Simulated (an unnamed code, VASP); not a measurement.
# Timings for W6Si12: r²SCAN

The system is a slab of composition W6Si12. A relaxation of the atoms at the r²SCAN+rVV10 level (18 atoms, 10×10×1 k mesh) took 77 s in the unnamed code, on 4 threads of an Intel Xeon 6975P-C (Granite Rapids).

Starting cell: 18 atoms, edges of 3.204, 3.204 and 36.100 Å, angles of 90°. Relaxation of the atoms, computed with the unnamed code. Settings: plane waves to 500 eV with PAW (an earlier set); a 10×10×1 k mesh; no spin polarisation. r²SCAN+rVV10 took 77 s on 4 threads of an Intel Xeon 6975P-C (Granite Rapids). Result: no gap.

Another structure of this composition: 18 atoms, edges of 3.229, 3.229 and 36.273 Å, angles of 90°. Single point with forces and stress, computed with VASP 6.6.1. Settings: plane waves to 400 eV with PAW (Si, W_sv); a 12×12×1 k mesh; no spin polarisation; PBE. Result: no gap, largest force 0.014 eV/Å.

The r²SCAN+rVV10 run was launched with `dft run input.yaml --threads 4 --pin off --max-ram 10240MiB --backend cpu --events-out ev --progress --plain --runs-dir out`.

Each time is the wall time of a single run on a shared host, where other jobs can slow it. The unnamed code was a development build of December 2026, and later builds may differ in speed. The results hold for the settings shown, and need not be converged.
